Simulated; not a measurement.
# Timings for CH2BOSe: PBE, CCSD(T) and more

CH2BOSe (SMILES B[Se][C+]=O) has 6 atoms, and is taken here with a charge of +1 and with spin multiplicity 1. A run at the CCSD(T)/def2-TZVPP level (169 basis functions) took 15 s, on 2 threads of an AMD EPYC 9R45 (Zen 5). Every run below took under a minute.

Neighbour distances: C–Se 1.81 Å, B–Se 1.99 Å, C–O 1.12 Å, B–H 1.18 Å. Single points, run with an electronic-structure code. Settings: def2-TZVPP (169 functions). Each one ran with 2 threads of an AMD EPYC 9R45 (Zen 5).
- PBE-D4: 0.75 s; energy −2540.14796 hartree
- r²SCAN-D4: 1.2 s; energy −2540.58191 hartree
- B3LYP-D4: 1.0 s; energy −2540.71542 hartree
- PBE0-D4: 0.90 s; energy −2540.22218 hartree, HOMO–LUMO gap 6.81 eV
- ωB97M-V: 2.5 s; energy −2540.48880 hartree
- CCSD(T) (12 frozen orbitals): 15 s; energy −2538.95750 hartree, correlation energy −0.76859 hartree

With matching settings and hardware, ωB97M-V took about 2.0 times as long as r²SCAN-D4, and CCSD(T) about 12 times. No ratio to r²SCAN-D4 is drawn for PBE0-D4, because of a very short run.

The CCSD(T) run was launched with `dft run in.yaml --threads 2 --pin off --events-out ev --progress --plain --max-ram 4352MiB`.

Times are wall-clock times, each measured once on a host shared with other jobs, which makes it rough. The program was a development build of December 2026, and later builds may differ in speed. Unless noted, its times include a search for a lower state from other starts. The results hold for the settings shown, and need not be converged.
